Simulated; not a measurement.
# What r²SCAN and CCSD(T) cost for C4H6ClFO

C4H6ClFO (SMILES FC1(Cl)CCOC1) has 13 atoms, and is taken here as neutral and with spin multiplicity 1. A run at the CCSD(T)/def2-SVP level (132 basis functions) needed 53 s, on 2 threads of an Arm Neoverse V1.

Neighbour distances include: C–Cl 1.81 Å, C–F 1.37 Å, C–O 1.41 to 1.43 Å, C–C 1.54 to 1.55 Å. Single points, computed with an electronic-structure code. Hardware for each run: 2 threads of an Arm Neoverse V1.

| Method | Basis | Energy (hartree) | Correlation energy (hartree) | Wall time | Notes |
| --- | --- | --- | --- | --- | --- |
| MP2 | def2-TZVPP (312 functions) | −790.22977 | −1.33914 | 17 s | 11 frozen orbitals |
| CCSD(T) | def2-SVP (132 functions) | −789.47806 | −1.13560 | 53 s | 11 frozen orbitals |

No ratio is drawn from the two times, since the runs differ in settings.

Another geometry was used too. Neighbour distances include: C–Cl 1.79 Å, C–F 1.36 Å, C–O 1.40 to 1.41 Å, C–C 1.53 to 1.54 Å. Single point, run with an electronic-structure code. Settings: def2-SVP (132 functions); no search from other starts. r²SCAN-D4 took 3.9 s on 2 threads of an Arm Neoverse V1. Result: energy −790.69254 hartree, HOMO–LUMO gap 6.38 eV.

The CCSD(T)/def2-SVP run was launched with `dft run input.yaml --threads 2 --pin off --max-ram 5220MiB --events-out events.jsonl --progress --plain --runs-dir runs`.

Times are wall-clock times, each measured once on a host shared with other jobs, which makes it rough. The program was a development build of December 2026, and later builds may differ in speed. Unless noted, its times include a search for a lower state from other starts. The results hold for the settings shown, and need not be converged.
